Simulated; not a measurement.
# CH9B7: results and run times by method

CH9B7 has 17 atoms, and is taken here with a charge of −2 and with spin multiplicity 1. A run at the RPA@PBE/def2-SVPD level (232 basis functions) needed 11 s, on 4 threads of an Arm Neoverse V1, building on an earlier run.

Neighbour distances: B–C 1.62 Å, B–B 1.66 to 1.83 Å, C–H 1.11 Å, B–H 1.23 Å. Single points, run with an electronic-structure code. Settings: no search from other starts. Each one ran with 4 threads of an Arm Neoverse V1.

| Method | Basis | Energy (hartree) | Correlation energy (hartree) | HOMO–LUMO gap (eV) | Wall time | Notes |
| --- | --- | --- | --- | --- | --- | --- |
| BLYP-D4 | def2-TZVPD (377 functions) | −217.43351 | – | 1.94 | 9.0 s | started from an earlier run |
| PBE-D4 | def2-TZVPD (377 functions) | −217.23342 | – | 2.02 | 9.5 s | started from an earlier run; also forces |
| r²SCAN-D4 | def2-TZVPD (377 functions) | −217.42760 | – | 2.67 | 14 s | started from an earlier run |
| HF | STO-3G (49 functions) | −212.96376 | – | 18.69 | 0.25 s |  |
| BHLYP-D4 | def2-TZVPD (377 functions) | −217.43009 | – | 4.68 | 14 s | started from an earlier run |
| PBE0-D4 | def2-TZVPD (377 functions) | −217.28915 | – | 3.44 | 15 s | started from an earlier run |
| B2PLYP | def2-TZVPD (377 functions) | −217.30671 | – | – | 28 s | 8 frozen orbitals; started from an earlier run |
| MP2 | def2-SVPD (232 functions) | −216.52998 | −0.88918 | – | 5.5 s | 8 frozen orbitals; started from an earlier run |
| RPA@PBE | def2-SVPD (232 functions) | −217.05614 | −1.46228 | – | 11 s | 8 frozen orbitals; started from an earlier run |

No ratio to PBE-D4/def2-TZVPD is drawn for the higher levels, since the runs differ in settings. The highest filled level lies above zero in at least one run, where the extra charge is then held only by the finite basis.

The RPA@PBE/def2-SVPD run was launched with `dft run in.yaml --threads 4 --pin off --events-out ev --progress --plain --max-ram 4787MiB`.

Each time is the wall time of a single run on a shared host, where other jobs can slow it. The program was a development build of December 2026, and later builds may differ in speed. The results hold for the settings shown, and need not be converged.
